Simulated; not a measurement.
# C5H10OS: results and run times by method

C5H10OS (SMILES COC1CC(S)C1) has 17 atoms, and is taken here as neutral and with spin multiplicity 1. A run at the CCSD(T)/def2-SVP level (152 basis functions) finished in 78 s, on 2 threads of an Arm Neoverse V1. Every run below took under five minutes.

Neighbour distances include: C–S 1.82 Å, C–O 1.40 Å, C–C 1.54 to 1.55 Å, S–H 1.35 Å. Single points, computed with an electronic-structure code. Each one ran with 2 threads of an Arm Neoverse V1.
- MP2 (def2-TZVPP, 368 functions; 11 frozen orbitals): 23 s; energy −668.88980 hartree, correlation energy −1.26556 hartree
- CCSD(T) (def2-SVP, 152 functions; 11 frozen orbitals): 78 s; energy −668.30824 hartree, correlation energy −1.12625 hartree

No cost ratio is given, since the runs differ in settings.

Another geometry was used too. Neighbour distances include: C–S 1.83 Å, C–O 1.40 to 1.41 Å, C–C 1.53 to 1.55 Å, S–H 1.33 Å. Single point, computed with an electronic-structure code. Settings: def2-SVP (152 functions); no search from other starts. r²SCAN-D4 took 4.2 s on 2 threads of an Arm Neoverse V1. Result: energy −669.40858 hartree, HOMO–LUMO gap 5.80 eV.

The CCSD(T)/def2-SVP run was launched with `dft run input.yaml --threads 2 --pin off --max-ram 5220MiB --events-out events.jsonl --progress --plain --runs-dir runs`.

Each time is the wall time of a single run on a host shared with other jobs, which makes it rough. The program was a development build of December 2026, and later builds may differ in speed. Unless noted, its times include a search for a lower state from other starts. Results belong to these settings; their convergence is not shown here.
